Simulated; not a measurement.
# Timings for Be3Se3: r²SCAN and HSE06

The system is an interface cell of composition Be3Se3. A run at the HSE06 level (6 atoms, 4×4×2 k mesh) finished in 5.4 s, on one NVIDIA H100 GPU and 2 threads of an AMD EPYC 7R13 (Zen 3).

Cell: 6 atoms, edges of 3.421, 3.421 and 9.100 Å, angles of 90°, 90° and 120°. Single points with forces, populations and analysis of states, computed with an electronic-structure code. Settings: a 4×4×2 k mesh; no spin polarisation. Hardware for each run: one NVIDIA H100 GPU and 2 threads of an AMD EPYC 7R13 (Zen 3).
- r²SCAN (plane waves to 500 eV with PAW): 2.2 s; gap 2.39 eV, largest force 0.064 eV/Å
- HSE06 (plane waves to 420 eV with PAW): 5.4 s; gap 2.77 eV, largest force 0.063 eV/Å

No cost ratio is given, since the runs differ in settings.

The HSE06 run was launched with `dft run in.yaml --threads 2 --pin off --max-ram 19000MiB --runs-dir r --events-out ev --progress --plain --backend cuda --devices 0, --max-vram 18GiB`.

Times are wall-clock times, each measured once on a host shared with other jobs, which makes it rough. Other jobs may have used the GPU too. The times of the program are those of a development build of December 2026. Gaps lie between the cell's highest filled and lowest empty level on the k mesh. Results belong to these settings; their convergence is not shown here.
